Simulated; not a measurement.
Sn3Si: results and run times by method

The system is a periodic cell of composition Sn3Si. A run at the r²SCAN level (64 atoms, 1×1×1 shifted k mesh) needed 5.6 s, on one NVIDIA GB200 GPU and 8 threads of an Arm Neoverse V2. Every run below took under ten seconds.

Cell: 64 atoms, space group P1, edges of 12.520 Å, angles of 90°, 30.67 Å³ per atom. Single point with forces, populations and analysis of states, run with an electronic-structure code. Settings: plane waves to 500 eV with PAW; a 1×1×1 shifted k mesh; no spin polarisation; symmetry off. r²SCAN took 5.6 s on one NVIDIA GB200 GPU and 8 threads of an Arm Neoverse V2. Result: gap 0.61 eV, largest force 0.028 eV/Å.

Starting cell: 64 atoms, space group P1, edges of 12.526 Å, angles of 90°, 30.71 Å³ per atom. Relaxation of the atoms and part of the cell, computed with an electronic-structure code. Further output: populations. Settings: plane waves to 420 eV with PAW; a 1×1×1 shifted k mesh; no spin polarisation; symmetry off. PBEsol took 5.9 s on one NVIDIA GB200 GPU and 8 threads of an Arm Neoverse V2. Result: relaxed volume 30.67 Å³/atom, gap 0.30 eV.

The r²SCAN run was launched with:
    dft run in.yaml --threads 8 --pin off --max-ram 118750MiB --runs-dir r --events-out ev --progress --plain --backend cuda --devices 0, --max-vram 170GiB

Times are wall-clock times, each measured once on a host shared with other jobs, which makes it rough. Other jobs may have used the GPU too. The times of the program are those of a development build of December 2026. Gaps are read on the k mesh, which can miss the band edges. Results belong to these settings; their convergence is not shown here.
